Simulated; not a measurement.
# Timings for B2SiH5S: PBE, CCSD(T) and more

B2SiH5S has 9 atoms, and is taken here with a charge of +1 and with spin multiplicity 1. A run at the CCSD(T)/def2-TZVPP level (216 basis functions) needed 52 s, on 2 threads of an Intel Xeon Platinum 8259CL (Cascade Lake). Every run below took under a minute.

Neighbour distances include: Si–S 2.28 Å, B–S 1.92 Å, B–Si 1.96 Å, B–B 1.62 Å. Single points, run with an electronic-structure code. Settings: def2-TZVPP (216 functions). Each run used 2 threads of an Intel Xeon Platinum 8259CL (Cascade Lake).
- PBE-D4: 2.8 s; energy −739.68631 hartree
- r²SCAN-D4: 4.5 s; energy −740.00250 hartree
- B3LYP-D4: 3.7 s; energy −740.15272 hartree
- PBE0-D4: 4.0 s; energy −739.76045 hartree, HOMO–LUMO gap 5.26 eV
- ωB97M-V: 10 s; energy −740.01015 hartree
- CCSD(T) (12 frozen orbitals): 52 s; energy −739.02392 hartree, correlation energy −0.55074 hartree

With matching settings and hardware, r²SCAN-D4 took about 1.6 times as long as PBE-D4, ωB97M-V about 3.6 times and CCSD(T) about 19 times.

The CCSD(T) run was launched with `dft run in.yaml --threads 2 --pin off --events-out ev --progress --plain --max-ram 4352MiB`.

Times are wall-clock times, each measured once on a host shared with other jobs, which makes it rough. The times of the program are those of a development build of December 2026. Unless noted, its times include a search for a lower state from other starts. Results belong to these settings; their convergence is not shown here.
